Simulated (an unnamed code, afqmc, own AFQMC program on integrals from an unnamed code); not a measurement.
HSCl at 14 levels of theory: results, times and hardware

HSCl has 3 atoms, and is taken here as neutral and with spin multiplicity 3, which need not be its ground state.

Neighbour distances: Cl–H 1.60 Å. No bond of normal length joins HCl and S, which come within 1.82 Å. The geometry need not be a minimum. Single points, run with the unnamed code.

Method          Basis                       Energy (hartree)  Correlation energy (hartree)  Wall time  Hardware                                           Notes
PBE             cc-pVDZ (41 functions)      −858.54030        –                             3.9 s      1 thread, Intel Xeon Platinum 8375C (Ice Lake)     unrestricted
revPBE          cc-pVDZ (41 functions)      −858.74866        –                             4.3 s      1 thread, Intel Xeon Platinum 8375C (Ice Lake)     unrestricted
r²SCAN          cc-pVDZ (41 functions)      −858.83991        –                             8.5 s      1 thread, Intel Xeon Platinum 8375C (Ice Lake)     unrestricted
HF              cc-pVDZ (41 functions)      −857.54881        –                             1.9 s      1 thread, Intel Xeon Platinum 8375C (Ice Lake)     unrestricted
B3LYP           cc-pVDZ (41 functions)      −858.93096        –                             5.5 s      1 thread, Intel Xeon Platinum 8375C (Ice Lake)     unrestricted
PBE0            cc-pVDZ (41 functions)      −858.60455        –                             1.8 s      1 thread, Intel Xeon Platinum 8375C (Ice Lake)     unrestricted
ωB97M-V         cc-pVDZ (41 functions)      −858.83926        –                             6.5 s      1 thread, Intel Xeon Platinum 8375C (Ice Lake)     unrestricted
B2PLYP          cc-pVDZ (41 functions)      −858.60888        –                             2.9 s      1 thread, Intel Xeon Platinum 8375C (Ice Lake)     10 frozen orbitals; unrestricted
MP2             aug-cc-pVDZ (63 functions)  −857.81876        −0.26248                      0.54 s     1 thread, Intel Xeon Platinum 8375C (Ice Lake)     10 frozen orbitals; unrestricted; no search from other starts
RPA@PBE         cc-pVDZ (41 functions)      −857.95624        −0.46477                      6.5 s      1 thread, Intel Xeon Platinum 8375C (Ice Lake)     10 frozen orbitals; unrestricted
SC-NEVPT2(4,4)  cc-pVDZ (41 functions)      −857.78991        –                             5.5 s      1 thread, Intel Xeon Platinum 8375C (Ice Lake)     frozen core; restricted open-shell
CCSD(T)         cc-pVDZ (41 functions)      −857.82680        −0.27799                      8.0 s      1 thread, Intel Xeon Platinum 8375C (Ice Lake)     10 frozen orbitals; unrestricted
CCSD(T)         def2-QZVPP (170 functions)  −858.00698        −0.42105                      22 s       1 × NVIDIA H100 + 1 thread, AMD EPYC 7R13 (Zen 3)  10 frozen orbitals; unrestricted
CCSDT(Q)        cc-pVDZ (41 functions)      −857.82806        −0.27925                      20 s       1 thread, Intel Xeon Platinum 8375C (Ice Lake)     10 frozen orbitals; unrestricted

No ratio to PBE/cc-pVDZ is drawn for the higher levels, because of different hardware or settings or searches for a lower state. CCSDT(Q)/cc-pVDZ lies 1.26 millihartree below CCSD(T)/cc-pVDZ.

The geometry is the same as above. Single point, run with afqmc (an in-house AFQMC program). Settings: cc-pVTZ (82 functions); unrestricted; 14 correlated electrons; integrals made beforehand. AFQMC/CISD (phaseless, with the CISD trial state; statistical error 0.14 millihartree) result: energy −857.96377 hartree.

The AFQMC/CISD/cc-pVTZ run was launched with:
    afqmc ham --method phaseless --trial cisd --walkers 2600 --populations 20 --least-time 60 --time-step 0.005 --steps-per-block 50 --equilibration-blocks 28 --max-blocks 4000 --target-error 0.00022 --factor-cut 1e-05 --start spin_pure --seed 3036 --release-times 0.24,0.51,0.99,1.62,2.4 --release-step 0.03 --release-every 3 --taylor-order 6

Times are wall-clock times, each measured once on a host shared with other jobs, which makes it rough. Other jobs may have used the GPU too. The unnamed code was a development build of December 2026, and later builds may differ in speed. Unless noted, its times include a search for a lower state from other starts. Results belong to these settings; their convergence is not shown here.
